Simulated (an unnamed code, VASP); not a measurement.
# Zn12HSe12 at 2 levels of theory: results, times and hardware

The system is a supercell of composition Zn12HSe12 with a charge of −1 per cell. A run at the HSE06 level (25 atoms, 1×1×1 shifted k mesh) needed 18 min in VASP, with 1 MPI rank on an Intel Xeon Platinum 8375C (Ice Lake).

Cell: 25 atoms, edges of 7.967, 7.967 and 11.950 Å, angles of 60°, 21.45 Å³ per atom. Single point with forces and stress, computed with VASP 6.6.1. Settings: plane waves to 400 eV with PAW (H, Se, Zn); a 1×1×1 shifted k mesh; no spin polarisation; symmetry off. HSE06 (PRECFOCK = Fast) took 18 min with 1 MPI rank on an Intel Xeon Platinum 8375C (Ice Lake). Result: largest force 0.086 eV/Å.

The time of HSE06 includes a first step with PBE, which took 2.2 min.

The cell is the same as above. Single point with forces, populations and analysis of states, run with the unnamed code. Settings: plane waves to 500 eV with PAW; a 1×1×1 shifted k mesh; no spin polarisation; symmetry off. r²SCAN result: gap 2.74 eV, largest force 0.139 eV/Å.

Each step of the HSE06 run was launched with `mpirun -np 1 vasp_std > vasp.out`.

Each time is the wall time of a single run on a shared host, where other jobs can slow it. The unnamed code was a development build of December 2026. Gaps lie between the cell's highest filled and lowest empty level on the k mesh. The 1×1×1 mesh is coarse, and a denser one would cost more. Results belong to these settings; their convergence is not shown here.
